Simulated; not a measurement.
# Ru34B at 3 levels of theory: results, times and hardware

The system is a supercell of composition Ru34B. A run at the r²SCAN level (35 atoms, 2×2×2 k mesh) finished in 9.3 s, on one NVIDIA H100 GPU and 2 threads of an AMD EPYC 7R13 (Zen 3). Every run below took under ten seconds.

Cell: 35 atoms, edges of 8.168, 8.168 and 8.574 Å, angles of 90°, 90° and 120°, 14.15 Å³ per atom. Single points with forces, run with an electronic-structure code. Settings: a 2×2×2 k mesh; no spin polarisation. Hardware for each run: one NVIDIA H100 GPU and 2 threads of an AMD EPYC 7R13 (Zen 3).

| Method | Basis | Gap (eV) | Largest force (eV/Å) | Wall time |
| --- | --- | --- | --- | --- |
| LDA | PAW (an earlier set), 420 eV | none | 0.349 | 5.9 s |
| PBEsol | PAW (an earlier set), 420 eV | none | 0.215 | 9.4 s |
| r²SCAN | PAW (an earlier set), 500 eV | none | 0.146 | 9.3 s |

No ratio to LDA is drawn for r²SCAN, since the runs differ in settings.

Each time is the wall time of a single run on a shared host, where other jobs can slow it. Other jobs may have used the GPU too. The times of the program are those of a development build of December 2026. Results belong to these settings; their convergence is not shown here.
